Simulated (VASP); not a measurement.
# How long does r²SCAN take for Ta?

The system is a crystal of composition Ta. A relaxation of cell and atoms at the r²SCAN level (4 atoms, 4×4×4 k mesh) finished in 63 min in VASP, with 1 MPI rank on an Intel Xeon Platinum 8259CL (Cascade Lake).

Starting cell: 4 atoms, space group Cmce, edges of 4.439, 4.439 and 4.517 Å, angles of 90°, 90° and 118.9°, 19.48 Å³ per atom. Relaxations of cell and atoms, run with VASP 6.6.1. Settings: plane waves to 600 eV with PAW (Ta_pv); a 4×4×4 k mesh; no spin polarisation.

| Method | Relaxed volume (Å³/atom) | Gap (eV) | Wall time | Hardware |
| --- | --- | --- | --- | --- |
| PBEsol | 18.41 | none | 5.8 min | 1 MPI rank, Intel Xeon 6975P-C (Granite Rapids) |
| r²SCAN | 18.81 | none | 63 min | 1 MPI rank, Intel Xeon Platinum 8259CL (Cascade Lake) |

No cost ratio is given, since the runs differ in hardware. The cell relaxes to 18.81 Å³ per atom with r²SCAN, against 18.41 with PBEsol. The time of r²SCAN includes a first step with PBE, which took 29 s.

Each step of the r²SCAN run was launched with `mpirun -np 1 vasp_std > vasp.out`.

Each time is the wall time of a single run on a host shared with other jobs, which makes it rough. Results belong to these settings; their convergence is not shown here.
